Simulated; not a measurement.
# HfCo: results and run times by method

The system is a crystal of composition HfCo. A relaxation of cell and atoms at the r²SCAN level (2 atoms, 6×6×6 k mesh) took 40 s, on 1 thread of an AMD EPYC 9R45 (Zen 5). Every run below took under a minute.

Starting cell: 2 atoms, space group F-43m, edges of 3.596 Å, angles of 60°, 16.45 Å³ per atom. Relaxations of cell and atoms, computed with an electronic-structure code. Settings: a 6×6×6 k mesh.

| Method | Basis | Relaxed volume (Å³/atom) | Gap (eV) | Wall time | Hardware | Notes |
| --- | --- | --- | --- | --- | --- | --- |
| PBE | PAW, 420 eV | 22.26 | none | 5.6 s | 1 thread, AMD EPYC 9B45 (Zen 5) | no spin polarisation |
| r²SCAN | PAW, 500 eV | 21.56 | none | 40 s | 1 thread, AMD EPYC 9R45 (Zen 5) | spin-polarised; also populations |

No ratio is drawn from the two times, since the runs differ in hardware and settings.

The r²SCAN run was launched with `dft run input.yaml --threads 1 --pin off --max-ram 3072MiB --backend cpu --events-out ev --progress --plain --runs-dir out`.

Times are wall-clock times, each measured once on a shared host, where other jobs can slow it. The program was a development build of December 2026, and later builds may differ in speed. Some runs may not have reached the lowest state. The results hold for the settings shown, and need not be converged.
